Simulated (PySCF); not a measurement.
# How long does B3LYP take for C7H11O2Tb?

C7H11O2Tb has 21 atoms, and is taken here as neutral and with spin multiplicity 1. A run at the B3LYP level (214 basis functions) took 13 s in PySCF, on 4 threads of an AMD EPYC 9R45 (Zen 5), building on an earlier run. Every run below took under a minute.

Neighbour distances include: Tb–O 2.06 Å, Tb–C 2.70 to 2.71 Å, C–O 1.38 Å, C–C 1.41 to 1.42 Å. Single points with forces, run with PySCF 2.14.0. Settings: Tb lcecp-1-SVP with ECP54, C def2-SVP, H def2-SVP, O def2-SVP (214 functions); density fitting; 8 f electrons in the core, outside the multiplicity; started from an earlier run. Hardware for each run: 4 threads of an AMD EPYC 9R45 (Zen 5).

| Method | Energy (hartree) | HOMO–LUMO gap (eV) | Dipole (D) | Wall time |
| --- | --- | --- | --- | --- |
| B3LYP | −460.14459 | 4.69 | 0.31 | 13 s |
| CAM-B3LYP | −459.88192 | 7.22 | 0.33 | 16 s |

No cost ratio is given, because of a start from an earlier run.

The B3LYP run was launched with `OMP_NUM_THREADS=4 python run.py`.

Times are wall-clock times, each measured once on a host shared with other jobs, which makes it rough. The results hold for the settings shown, and need not be converged.
